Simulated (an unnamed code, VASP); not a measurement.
# Cu3Br3: results and run times by method

The system is an interface cell of composition Cu3Br3. A run at the HSE06 level (6 atoms, 4×4×2 k mesh) finished in 20 s in the unnamed code, on one NVIDIA H100 GPU and 2 threads of an AMD EPYC 7R13 (Zen 3).

Cell: 6 atoms, edges of 3.740, 3.740 and 10.257 Å, angles of 90°, 90° and 120°. Single points with forces, populations and analysis of states, computed with the unnamed code. Settings: a 4×4×2 k mesh; no spin polarisation. Each one ran with one NVIDIA H100 GPU and 2 threads of an AMD EPYC 7R13 (Zen 3).
- r²SCAN (plane waves to 500 eV with PAW; also fields on a grid): 9.8 s; gap 1.05 eV, largest force 0.053 eV/Å
- HSE06 (plane waves to 420 eV with PAW): 20 s; gap 2.25 eV, largest force 0.013 eV/Å

No ratio is drawn from the two times, since the runs differ in settings.

The cell is the same as above. Single points with forces and stress, computed with VASP 6.6.1. Settings: no spin polarisation.
- PBEsol (plane waves to 520 eV with PAW (Br, Cu); 6×6×3 mesh): gap 0.52 eV, largest force 0.001 eV/Å
- r²SCAN (plane waves to 580 eV with PAW (Br, Cu); 4×4×2 mesh; also fields on a grid): gap 1.04 eV, largest force 0.056 eV/Å
- HSE06 (plane waves to 520 eV with PAW (Br, Cu); 4×4×2 mesh; also fields on a grid): gap 2.21 eV, largest force 0.015 eV/Å

The HSE06 (unnamed code) run was launched with `dft run in.yaml --threads 2 --pin off --max-ram 30400MiB --runs-dir r --events-out ev --progress --plain --backend cuda --devices 0, --max-vram 18GiB`.

Times are wall-clock times, each measured once on a host shared with other jobs, which makes it rough. Other jobs may have used the GPU too. The unnamed code was a development build of December 2026, and later builds may differ in speed. Gaps lie between the cell's highest filled and lowest empty level on the k mesh. Results belong to these settings; their convergence is not shown here.
